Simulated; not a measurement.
# CNPSe: results and run times by method

CNPSe (SMILES P#CN=[Se]) has 4 atoms, and is taken here as neutral and with spin multiplicity 1. A run at the r²SCAN-D4/def2-SVP level (78 basis functions) needed 41 s, on 1 thread of an Intel Xeon at 2.5 GHz (Skylake/Cascade Lake).

Neighbour distances: N–Se 1.68 Å, C–P 1.62 Å, C–N 1.21 Å. Single points, run with an electronic-structure code. Each run used 1 thread of an Intel Xeon at 2.5 GHz (Skylake/Cascade Lake).

| Method | Basis | Energy (hartree) | Wall time | Notes |
| --- | --- | --- | --- | --- |
| r²SCAN-D4 | def2-SVP (78 functions) | −2835.10851 | 41 s | no search from other starts |
| HF | STO-3G (37 functions) | −2801.47275 | 46 s |  |

No ratio is drawn from the two times, since the runs differ in settings. A busy host probably lengthened the runs of r²SCAN-D4/def2-SVP and HF/STO-3G.

The r²SCAN-D4/def2-SVP run was launched with `dft run input.yaml --threads 1 --pin off --max-ram 2610MiB --events-out events.jsonl --progress --plain --runs-dir runs`.

Each time is the wall time of a single run on a host shared with other jobs, which makes it rough. The program was a development build of December 2026, and later builds may differ in speed. Unless noted, its times include a search for a lower state from other starts. The results hold for the settings shown, and need not be converged.
